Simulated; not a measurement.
How long does CCSDT(Q) take for CHGaS?

CHGaS has 4 atoms, and is taken here as neutral and with spin multiplicity 3, which need not be its ground state. A run at the CCSDT(Q)/cc-pVDZ level (64 basis functions) took 5.0 min, on 1 thread of an Arm Neoverse N1. Every run below took under ten minutes.

Neighbour distances: Ga–C 1.99 Å, C–S 1.68 Å, S–H 1.35 Å. Single points, run with an electronic-structure code. Settings: cc-pVDZ (64 functions); unrestricted. Hardware for each run: 1 thread of an Arm Neoverse N1.

Method    Energy (hartree)  Correlation energy (hartree)  Dipole (D)  Wall time  Notes
PBE       −2361.09916       –                             –           4.8 s
r²SCAN    −2361.54754       –                             1.34        13 s       also forces
HF        −2359.11679       –                             –           7.5 s
B3LYP     −2361.67863       –                             –           6.5 s
r²SCAN0   −2361.51225       –                             –           16 s
r²SCANh   −2361.53296       –                             –           14 s
B2PLYP    −2361.00985       –                             –           7.5 s      20 frozen orbitals
RPA@PBE   −2359.55950       −0.49011                      –           7.0 s      20 frozen orbitals
CCSD(T)   −2359.43081       −0.31403                      –           32 s       20 frozen orbitals; also forces
CCSDT(Q)  −2359.43334       −0.31655                      –           5.0 min    20 frozen orbitals

No ratio to PBE is drawn for the higher levels, because of different settings or searches for a lower state. CCSDT(Q) lies 2.53 millihartree below CCSD(T).

Another geometry was used too. Neighbour distances: Ga–C 2.00 Å, C–S 1.72 Å, S–H 1.29 Å. The geometry need not be a minimum. Single points, run with an electronic-structure code. Settings: cc-pVDZ (64 functions); unrestricted. Hardware for each run: 1 thread of an Arm Neoverse N1.

Method  Energy (hartree)  Correlation energy (hartree)  Wall time  Notes
PBE     −2361.09587       –                             4.5 s
MP2     −2359.39323       −0.27714                      7.5 s      15 frozen orbitals; also forces

No cost ratio is given, since the runs differ in settings.

The CCSDT(Q) run was launched with:
    dft run in.yaml --threads 1 --pin off --events-out ev --progress --plain --max-ram 2393MiB

Each time is the wall time of a single run on a host shared with other jobs, which makes it rough. The times of the program are those of a development build of December 2026. Unless noted, its times include a search for a lower state from other starts. Results belong to these settings; their convergence is not shown here.
